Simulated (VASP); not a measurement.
# What PBE and r²SCAN cost for Ti8WSi14

The system is a supercell of composition Ti8WSi14. A run at the r²SCAN level (23 atoms, 5×3×3 k mesh) needed 64 min in VASP, with 1 MPI rank on an AMD EPYC (Zen 5).

Cell: 23 atoms, edges of 5.950, 9.814 and 9.568 Å, angles of 75.7°, 53.1° and 51.2°, 14.80 Å³ per atom. Single points with forces and stress, run with VASP 6.6.1. Settings: a 5×3×3 k mesh; no spin polarisation. Hardware for each run: 1 MPI rank on an AMD EPYC (Zen 5).
- LDA (plane waves to 400 eV with PAW (Si, Ti_sv, W_sv)): 16 min; no gap, pressure −7.4 GPa, largest force 0.202 eV/Å
- PBE (plane waves to 400 eV with PAW (Si, Ti_sv, W_sv)): 16 min; no gap, pressure −0.6 GPa, largest force 0.033 eV/Å
- r²SCAN (plane waves to 440 eV with PAW (Si, Ti_sv, W_sv)): 64 min; no gap, pressure −2.2 GPa, largest force 0.138 eV/Å

No ratio to PBE is drawn for r²SCAN, since the runs differ in settings. The time of r²SCAN includes a first step with PBE, which took 20 min.

Each step of the r²SCAN run was launched with `mpirun -np 1 vasp_std > vasp.out`.

Times are wall-clock times, each measured once on a shared host, where other jobs can slow it. Results belong to these settings; their convergence is not shown here.
